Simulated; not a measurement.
# The cost of calculations on YbN6H18

YbN6H18 has 25 atoms, and is taken here with a charge of +3 and with spin multiplicity 2. A run at the MP2/def2-SVP level (255 basis functions) took 63 s, on 4 threads of an Arm Neoverse V1, building on an earlier run. Every run below took under ten minutes.

Neighbour distances: Yb–N 2.47 Å, N–H 1.04 Å. Single points, computed with an electronic-structure code. Settings: unrestricted; no search from other starts; core potential; started from an earlier run. Each one ran with 4 threads of an Arm Neoverse V1.

| Method | Basis | Energy (hartree) | Correlation energy (hartree) | Wall time | Notes |
| --- | --- | --- | --- | --- | --- |
| BLYP-D4 | def2-TZVP (390 functions) | −1498.01965 | – | 52 s |  |
| PBE-D4 | def2-TZVP (390 functions) | −1497.90140 | – | 30 s | also forces |
| r²SCAN-D4 | def2-TZVP (390 functions) | −1497.32190 | – | 2.5 min |  |
| LC-ωPBE | def2-TZVP (390 functions) | −1498.12569 | – | 88 s |  |
| PBE0-D4 | def2-TZVP (390 functions) | −1497.56898 | – | 8.5 min | also forces |
| MP2 | def2-SVP (255 functions) | −1494.20235 | −2.20575 | 63 s | 10 frozen orbitals |

No ratio to PBE-D4/def2-TZVP is drawn for the higher levels, because of different settings or a start from an earlier run.

The MP2/def2-SVP run was launched with `dft run in.yaml --threads 4 --pin off --events-out ev --progress --plain --max-ram 6963MiB`.

Each time is the wall time of a single run on a shared host, where other jobs can slow it. The times of the program are those of a development build of December 2026. Results belong to these settings; their convergence is not shown here.
